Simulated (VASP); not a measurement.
# Timings for Pb3Si7C7I6: PBE and r²SCAN

The system is an interface cell of composition Pb3Si7C7I6. A run at the r²SCAN+rVV10 level (23 atoms, 6×6×1 k mesh) finished in 6.1 h in VASP, with 1 MPI rank on an Intel Xeon.

Cell: 23 atoms, edges of 8.140, 8.140 and 22.340 Å, angles of 90°, 90° and 120°. Single point with forces and stress, run with VASP 6.6.1. Settings: plane waves to 520 eV with PAW (C, I, Pb_d, Si); a 6×6×1 k mesh; no spin polarisation. PBE took 1.9 h with 1 MPI rank on an Intel Xeon (Emerald Rapids). Result: gap 1.03 eV.

Another structure of this composition: 23 atoms, edges of 8.019, 8.019 and 21.940 Å, angles of 90°, 90° and 120°. Single point with forces and stress, computed with VASP 6.6.1. Settings: plane waves to 580 eV with PAW (C, I, Pb_d, Si); a 6×6×1 k mesh; no spin polarisation. r²SCAN+rVV10 took 6.1 h with 1 MPI rank on an Intel Xeon. Result: gap 1.33 eV, largest force 0.022 eV/Å.

The time of r²SCAN+rVV10 includes a first step with PBE, which took 2.3 h.

Each step of the r²SCAN+rVV10 run was launched with `mpirun -np 1 vasp_std > vasp.out`.

Times are wall-clock times, each measured once on a host shared with other jobs, which makes it rough. Gaps lie between the cell's highest filled and lowest empty level on the k mesh. The results hold for the settings shown, and need not be converged.
